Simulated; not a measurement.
# The cost of calculations on GaSi2H7O

GaSi2H7O (SMILES [SiH3][O][GaH][SiH3]) has 11 atoms, and is taken here as neutral and with spin multiplicity 3, which need not be its ground state. A run at the RPA@HSE06/aug-cc-pVTZ level (366 basis functions) finished in 82 s, on 4 threads of an Intel Xeon Platinum 8581C (Emerald Rapids). Every run below took under five minutes.

Neighbour distances include: Ga–Si 2.41 Å, Ga–O 1.79 Å, Si–O 1.63 Å, Ga–H 1.56 Å. Single points, computed with an electronic-structure code. Hardware for each run: 4 threads of an Intel Xeon Platinum 8581C (Emerald Rapids).

| Method | Basis | Energy (hartree) | Correlation energy (hartree) | Dipole (D) | Wall time | Notes |
| --- | --- | --- | --- | --- | --- | --- |
| B3LYP-D3(BJ)-ATM | aug-pcseg-2 (366 functions) | −2583.41029 | – | 1.95 | 11 s | unrestricted; density fitting; also forces |
| RPA@HSE06 | aug-cc-pVTZ (366 functions) | −2581.41080 | −1.39751 | – | 82 s | no frozen orbitals; restricted open-shell |

No cost ratio is given, since the runs differ in settings.

The RPA@HSE06/aug-cc-pVTZ run was launched with `dft run in.yaml --threads 4 --pin off --events-out ev --progress --plain --max-ram 10444MiB`.

Each time is the wall time of a single run on a shared host, where other jobs can slow it. The times of the program are those of a development build of December 2026. Unless noted, its times include a search for a lower state from other starts. Results belong to these settings; their convergence is not shown here.
